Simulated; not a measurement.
# Rb2F3 at 3 levels of theory: results, times and hardware

Rb2F3 has 5 atoms, and is taken here with a charge of +1 and with spin multiplicity 3, which need not be its ground state. A run at the PBE0-D4/def2-TZVP level (159 basis functions) finished in 16 s, on 4 threads of an Arm Neoverse V2.

Neighbour distances: Rb–Rb 3.75 Å, Rb–F 2.48 to 2.67 Å. Single points, run with an electronic-structure code. Settings: def2-TZVP (159 functions); unrestricted; no search from other starts; core potential. Hardware for each run: 4 threads of an Arm Neoverse V2.
- PBE-D4 (started from an earlier run): 7.5 s; energy −347.33310 hartree
- r²SCAN-D4 (started from an earlier run): 22 s; energy −347.51700 hartree
- PBE0-D4: 16 s; energy −347.29460 hartree

No ratio to PBE-D4 is drawn for r²SCAN-D4 or PBE0-D4, because of different settings or a start from an earlier run.

The PBE0-D4 run was launched with `dft run in.yaml --threads 4 --pin off --events-out ev --progress --plain --max-ram 3916MiB`.

Times are wall-clock times, each measured once on a shared host, where other jobs can slow it. The program was a development build of December 2026, and later builds may differ in speed. Results belong to these settings; their convergence is not shown here.
